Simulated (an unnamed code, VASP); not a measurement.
# How long does HSE06 take for Zn8Se7S?

The system is a periodic cell of composition Zn8Se7S. A run at the HSE06 level (64 atoms, 1×1×1 shifted k mesh) needed 38 s in the unnamed code, on one NVIDIA GB200 GPU and 8 threads of an Arm Neoverse V2.

Cell: 64 atoms, edges of 11.197 Å, angles of 90°, 21.94 Å³ per atom. Single point with forces, populations and analysis of states, run with the unnamed code. Settings: plane waves to 420 eV with PAW; a 1×1×1 shifted k mesh; no spin polarisation; symmetry off. HSE06 took 38 s on one NVIDIA GB200 GPU and 8 threads of an Arm Neoverse V2. Result: gap 3.66 eV, largest force 0.036 eV/Å.

The cell is the same as above. Single point with forces and stress, computed with VASP 6.6.1. Settings: plane waves to 500 eV with PAW (S, Se, Zn); a 1×1×1 shifted k mesh; no spin polarisation; symmetry off. PBEsol result: gap 2.45 eV, pressure 0.2 GPa, largest force 0.012 eV/Å.

The HSE06 run was launched with `dft run in.yaml --threads 8 --pin off --max-ram 118750MiB --runs-dir r --events-out ev --progress --plain --backend cuda --devices 0, --max-vram 170GiB`.

Each time is the wall time of a single run on a shared host, where other jobs can slow it. Other jobs may have used the GPU too. The unnamed code was a development build of December 2026, and later builds may differ in speed. Gaps are read on the k mesh, which can miss the band edges. The results hold for the settings shown, and need not be converged.
